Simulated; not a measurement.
# CNNaSe at 2 levels of theory: results, times and hardware

CNNaSe (SMILES [Na][C]#[N+][Se-]) has 4 atoms, and is taken here as neutral and with spin multiplicity 1. A run at the r²SCAN-D4/def2-SVP level (75 basis functions) took 4.5 s, on 1 thread of an AMD EPYC (Zen 3). Every run below took under ten seconds.

Neighbour distances: N–Se 1.71 Å, Na–C 2.19 Å, C–N 1.17 Å. Single points, run with an electronic-structure code. Each one ran with 1 thread of an AMD EPYC (Zen 3).
- r²SCAN-D4 (def2-SVP, 75 functions; no search from other starts): 4.5 s; energy −2656.17091 hartree
- HF (STO-3G, 37 functions): 0.65 s; energy −2624.53719 hartree

No cost ratio is given, since the runs differ in settings.

The r²SCAN-D4/def2-SVP run was launched with `dft run input.yaml --threads 1 --pin off --max-ram 2610MiB --events-out events.jsonl --progress --plain --runs-dir runs`.

Each time is the wall time of a single run on a shared host, where other jobs can slow it. The times of the program are those of a development build of December 2026. Unless noted, its times include a search for a lower state from other starts. The results hold for the settings shown, and need not be converged.
